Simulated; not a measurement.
# CH4AlClFNSi: results and run times by method

CH4AlClFNSi (SMILES N=[C](Cl)[Al]([F])[SiH3]) has 10 atoms, and is taken here as neutral and with spin multiplicity 3, which need not be its ground state. A run at the PBE0-D3(BJ)/aug-cc-pVTZ level (380 basis functions) took 2.9 min, on 4 threads of an Arm Neoverse V1.

Neighbour distances include: Al–Si 2.45 Å, C–Cl 1.76 Å, Al–F 1.64 Å, Al–C 1.98 Å. Single points with forces, run with an electronic-structure code. Settings: unrestricted. Each one ran with 4 threads of an Arm Neoverse V1.

| Method | Basis | Energy (hartree) | Dipole (D) | Wall time |
| --- | --- | --- | --- | --- |
| B97 | def2-TZVPD (282 functions) | −1187.08644 | 2.45 | 31 s |
| PBE0-D3(BJ) | aug-cc-pVTZ (380 functions) | −1186.70080 | 2.51 | 2.9 min |

No cost ratio is given, since the runs differ in settings.

The PBE0-D3(BJ)/aug-cc-pVTZ run was launched with `dft run in.yaml --threads 4 --pin off --events-out ev --progress --plain --max-ram 10444MiB`.

Each time is the wall time of a single run on a host shared with other jobs, which makes it rough. The program was a development build of December 2026, and later builds may differ in speed. Unless noted, its times include a search for a lower state from other starts. Results belong to these settings; their convergence is not shown here.
